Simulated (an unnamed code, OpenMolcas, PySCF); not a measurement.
What PBE and CCSD(T) cost for SiH4O

SiH4O (SMILES O[SiH3]) has 6 atoms, and is taken here as neutral and with spin multiplicity 3, which need not be its ground state. A run at the CCSD(T)/cc-pVTZ level (120 basis functions) took 2.4 min in the unnamed code, on 1 thread of an Arm Neoverse V1.

Neighbour distances: Si–O 1.65 Å, Si–H 1.48 to 1.49 Å, O–H 0.96 Å. Single points, run with the unnamed code. Settings: unrestricted.

Method    Basis                    Energy (hartree)  Correlation energy (hartree)  Wall time  Hardware                   Notes
PBE       cc-pVTZ (120 functions)  −366.71681        –                             19 s       1 thread, Arm Neoverse V1
SVWN5     cc-pVTZ (120 functions)  −365.22716        –                             10 s       1 thread, Arm Neoverse V1
r²SCAN    cc-pVTZ (120 functions)  −366.88343        –                             31 s       1 thread, Arm Neoverse V1
HF        cc-pVTZ (120 functions)  −365.95229        –                             11 s       1 thread, Arm Neoverse V1
B3LYP     cc-pVTZ (120 functions)  −366.97017        –                             19 s       1 thread, Arm Neoverse V1
PBE0      cc-pVTZ (120 functions)  −366.73404        –                             18 s       1 thread, Arm Neoverse V1
ωB97M-V   cc-pVTZ (120 functions)  −366.87146        –                             2.0 min    1 thread, Arm Neoverse V1
B2PLYP    cc-pVTZ (120 functions)  −366.75552        –                             28 s       1 thread, Arm Neoverse V1  6 frozen orbitals
MP2       cc-pVTZ (120 functions)  −366.28676        −0.33448                      39 s       1 thread, Arm Neoverse V1  6 frozen orbitals
RPA@PBE   cc-pVTZ (120 functions)  −366.57096        −0.68540                      36 s       1 thread, Arm Neoverse V1  6 frozen orbitals
CCSD(T)   cc-pVTZ (120 functions)  −366.34702        −0.39473                      2.4 min    1 thread, Arm Neoverse V1  6 frozen orbitals
CCSDT     STO-3G (18 functions)    −361.52724        −0.08959                      0.62 s     1 thread, Arm Neoverse V2  6 frozen orbitals
CCSDT(Q)  STO-3G (18 functions)    −361.52727        −0.08962                      0.85 s     1 thread, Arm Neoverse V2  6 frozen orbitals
CCSDTQ    STO-3G (18 functions)    −361.52728        −0.08963                      37 s       1 thread, Arm Neoverse V2  6 frozen orbitals
full CI   STO-3G (18 functions)    −361.52728        –                             3.6 s      1 thread, Arm Neoverse V2  6 frozen orbitals

No ratio to PBE/cc-pVTZ is drawn for the higher levels, because of different hardware or settings or searches for a lower state. MP2/cc-pVTZ gives 85 % of the correlation energy of CCSD(T)/cc-pVTZ. The T1 diagnostic reaches 0.069, so coupled cluster is less dependable here than usual.

The geometry is the same as above. Single points, computed with PySCF 2.14.0. Settings: STO-3G (18 functions); unrestricted.

Method   Energy (hartree)  Correlation energy (hartree)  Dipole (D)  Notes
PBE      −362.11295        –                             1.11
r²SCAN   −362.31170        –                             1.23
HF       −361.43765        –                             1.99
B3LYP    −362.36657        –                             1.29
B2PLYP   −362.10095        –                             –           6 frozen orbitals
MP2      −361.49563        −0.05798                      –           6 frozen orbitals
CISD     −361.52188        −0.08423                      –           6 frozen orbitals
CCSD(T)  −361.52669        −0.08904                      –           6 frozen orbitals
CCSDT    −361.52724        −0.08959                      –           6 frozen orbitals

CCSDT lies 0.55 millihartree below CCSD(T).

The geometry is the same as above. Single points, computed with OpenMolcas 26.06. Settings: cc-pVTZ (120 functions); unrestricted. Each run used 1 thread of an AMD EPYC 9R45 (Zen 5).

Method  Energy (hartree)  Dipole (D)
PBE     −366.71681        0.78
r²SCAN  −366.88344        0.61
HF      −365.95229        1.74
B3LYP   −366.97017        0.65

The CCSD(T)/cc-pVTZ run was launched with:
    dft run run.yaml --threads 1 --pin off --max-ram 3480MiB --events-out events.jsonl --progress --plain --runs-dir runs

Times are wall-clock times, each measured once on a shared host, where other jobs can slow it. The times of the unnamed code are those of a development build of December 2026. Unless noted, its times include a search for a lower state from other starts. The results hold for the settings shown, and need not be converged.
